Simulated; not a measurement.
SiSbH2F at 2 levels of theory: results, times and hardware

SiSbH2F (SMILES [F][Sb]=[SiH2]) has 5 atoms, and is taken here as neutral and with spin multiplicity 1. A run at the r²SCAN-D4/def2-SVP level (68 basis functions) needed 2.0 s, on 1 thread of an Intel Xeon Platinum 8259CL (Cascade Lake).

Neighbour distances: Si–Sb 2.43 Å, Sb–F 2.07 Å, Si–H 1.46 Å. Single points, run with an electronic-structure code. Hardware for each run: 1 thread of an Intel Xeon Platinum 8259CL (Cascade Lake).

Method     Basis                    Energy (hartree)  HOMO–LUMO gap (eV)  Wall time  Notes
r²SCAN-D4  def2-SVP (68 functions)  −630.61466        2.41                2.0 s      no search from other starts; core potential
HF         STO-3G (43 functions)    −6636.08388       –                   0.56 s

No ratio is drawn from the two times, since the runs differ in settings.

The r²SCAN-D4/def2-SVP run was launched with:
    dft run input.yaml --threads 1 --pin off --max-ram 2610MiB --events-out events.jsonl --progress --plain --runs-dir runs

Each time is the wall time of a single run on a host shared with other jobs, which makes it rough. The times of the program are those of a development build of December 2026. Unless noted, its times include a search for a lower state from other starts. Results belong to these settings; their convergence is not shown here.
